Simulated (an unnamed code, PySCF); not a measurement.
# How long does PBE0 take for C5H7FN2O?

C5H7FN2O (SMILES CCOc1cn[nH]c1F) has 16 atoms, and is taken here as neutral and with spin multiplicity 1. An NMR calculation at the PBE0/pcSseg-1 level (188 basis functions) needed 26 s in PySCF, on 1 thread of an Arm Neoverse V1.

Neighbour distances include: C–F 1.32 Å, C–O 1.35 to 1.41 Å, N–N 1.33 Å, C–N 1.33 to 1.35 Å. NMR calculations, computed with PySCF 2.14.0 (with in-house routines). Settings: pcSseg-1 (188 functions); density fitting. Hardware for each run: 1 thread of an Arm Neoverse V1.

| Method | Mean C shielding (ppm) | Mean H shielding (ppm) | HOMO–LUMO gap (eV) | Wall time |
| --- | --- | --- | --- | --- |
| BP86 | 83.8 | 27.39 | 4.68 | 41 s |
| PBE0 | 87.9 | 27.36 | 6.82 | 26 s |

With matching settings and hardware, PBE0 took about 0.64 times as long as BP86. A ratio under one can come from fewer iterations or a quieter host.

Another geometry was used too. Neighbour distances include: C–F 1.33 Å, C–O 1.36 to 1.42 Å, N–N 1.33 Å, C–N 1.32 to 1.35 Å. Single point, computed with the unnamed code. Settings: def2-SVP (161 functions); no search from other starts. r²SCAN-D4 result: energy −478.65412 hartree.

The r²SCAN-D4/def2-SVP run was launched with `dft run input.yaml --threads 4 --pin off --max-ram 7830MiB --events-out events.jsonl --progress --plain --runs-dir runs`.

Times are wall-clock times, each measured once on a shared host, where other jobs can slow it. The unnamed code was a development build of December 2026. The results hold for the settings shown, and need not be converged.
